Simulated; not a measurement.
# The cost of calculations on TaAl2F

The system is a crystal of composition TaAl2F. A run at the r²SCAN level (8 atoms, 12×12×2 k mesh) took 20 s, on 1 thread of an Intel Xeon Platinum 8259CL (Cascade Lake). Every run below took under a minute.

Cell: 8 atoms, space group P-3m1, edges of 2.941, 2.941 and 17.031 Å, angles of 90°, 90° and 120°, 15.95 Å³ per atom. Single points with forces and stress, run with an electronic-structure code. Settings: a 12×12×2 k mesh; no spin polarisation. Each one ran with 1 thread of an Intel Xeon Platinum 8259CL (Cascade Lake).
- PBE (plane waves to 420 eV with PAW): 8.4 s; no gap, pressure −0.1 GPa, largest force 0.023 eV/Å
- r²SCAN (plane waves to 500 eV with PAW): 20 s; no gap, pressure −2.9 GPa, largest force 0.246 eV/Å

No cost ratio is given, since the runs differ in settings.

The r²SCAN run was launched with `dft run input.yaml --threads 1 --pin off --max-ram 2560MiB --backend cpu --events-out ev --progress --plain --runs-dir out`.

Times are wall-clock times, each measured once on a host shared with other jobs, which makes it rough. The program was a development build of December 2026, and later builds may differ in speed. The results hold for the settings shown, and need not be converged.
